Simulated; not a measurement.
# What HF and r²SCAN cost for C5H7NSi

C5H7NSi (SMILES C=C([SiH3])C(=C)C#N) has 14 atoms, and is taken here as neutral and with spin multiplicity 1. A run at the r²SCAN-D4/def2-SVP level (137 basis functions) needed 3.3 s, on 2 threads of an Intel Xeon Platinum 8488C (Sapphire Rapids). Every run below took under ten seconds.

Neighbour distances include: Si–C 1.90 Å, C–N 1.15 Å, C–C 1.33 to 1.47 Å, Si–H 1.46 Å. Single points, computed with an electronic-structure code. Each run used 2 threads of an Intel Xeon Platinum 8488C (Sapphire Rapids).

| Method | Basis | Energy (hartree) | HOMO–LUMO gap (eV) | Wall time | Notes |
| --- | --- | --- | --- | --- | --- |
| r²SCAN-D4 | def2-SVP (137 functions) | −538.45968 | 4.18 | 3.3 s | no search from other starts |
| HF | STO-3G (46 functions) | −530.34735 | – | 0.30 s |  |

No ratio is drawn from the two times, since the runs differ in settings.

The r²SCAN-D4/def2-SVP run was launched with `dft run input.yaml --threads 2 --pin off --max-ram 5220MiB --events-out events.jsonl --progress --plain --runs-dir runs`.

Times are wall-clock times, each measured once on a shared host, where other jobs can slow it. The program was a development build of December 2026, and later builds may differ in speed. Unless noted, its times include a search for a lower state from other starts. The results hold for the settings shown, and need not be converged.
